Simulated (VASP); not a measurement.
# Nb5N: results and run times by method

The system is a crystal of composition Nb5N. A run at the r²SCAN level (6 atoms, 8×8×8 k mesh) took 47 min in VASP, with 1 MPI rank on an AMD EPYC (Zen 3).

Cell: 6 atoms, space group I4/m, edges of 5.155 Å, angles of 101.3°, 101.3° and 127.6°, 16.24 Å³ per atom. Single points with forces, stress and fields on a grid, computed with VASP 6.6.1. Settings: an 8×8×8 k mesh; no spin polarisation.
- PBE (plane waves to 520 eV with PAW (N, Nb_sv)): 4.8 min with 1 MPI rank on an AMD EPYC 9R45 (Zen 5); no gap, pressure −0.4 GPa, largest force 0.020 eV/Å
- r²SCAN (plane waves to 660 eV with PAW (N, Nb_sv)): 47 min with 1 MPI rank on an AMD EPYC (Zen 3); no gap, pressure −1.2 GPa, largest force 0.045 eV/Å

No cost ratio is given, since the runs differ in hardware and settings. The time of r²SCAN includes a first step with PBE, which took 12 min.

Each step of the r²SCAN run was launched with `mpirun -np 1 vasp_std > vasp.out`.

Times are wall-clock times, each measured once on a host shared with other jobs, which makes it rough. The results hold for the settings shown, and need not be converged.
